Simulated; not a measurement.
# Cr2Ru at 2 levels of theory: results, times and hardware

The system is a crystal of composition Cr2Ru. A run at the r²SCAN level (3 atoms, 8×8×8 k mesh) needed 31 s, on 1 thread of a virtual AMD Turin (Zen 5). Every run below took under five minutes.

Starting cell: 3 atoms, space group I4/mmm, edges of 4.844 Å, angles of 145.7°, 145.7° and 49.4°, 12.00 Å³ per atom. Relaxation of cell and atoms, run with an electronic-structure code. Further output: fields on a grid. Settings: plane waves to 420 eV with PAW; a 20×20×20 k mesh; no spin polarisation. PBEsol took 3.1 min on 1 thread of an Intel Xeon Platinum 8375C (Ice Lake). Result: relaxed volume 12.01 Å³/atom, no gap.

Another cell: 3 atoms, space group I4/mmm, edges of 5.059 Å, angles of 141.8°, 141.8° and 55.2°, 16.42 Å³ per atom. Single point with forces, stress and populations, computed with an electronic-structure code. Settings: plane waves to 500 eV with PAW; an 8×8×8 k mesh; spin-polarised. r²SCAN took 31 s on 1 thread of a virtual AMD Turin (Zen 5). Result: no gap, pressure −12.4 GPa, largest force 0.591 eV/Å, net moment 6.90 μB.

The forces show that the atoms are well away from equilibrium.

The r²SCAN run was launched with `dft run input.yaml --threads 1 --pin off --max-ram 2560MiB --backend cpu --events-out ev --progress --plain --runs-dir out`.

Times are wall-clock times, each measured once on a host shared with other jobs, which makes it rough. The program was a development build of December 2026, and later builds may differ in speed. Some runs may not have reached the lowest state. Results belong to these settings; their convergence is not shown here.
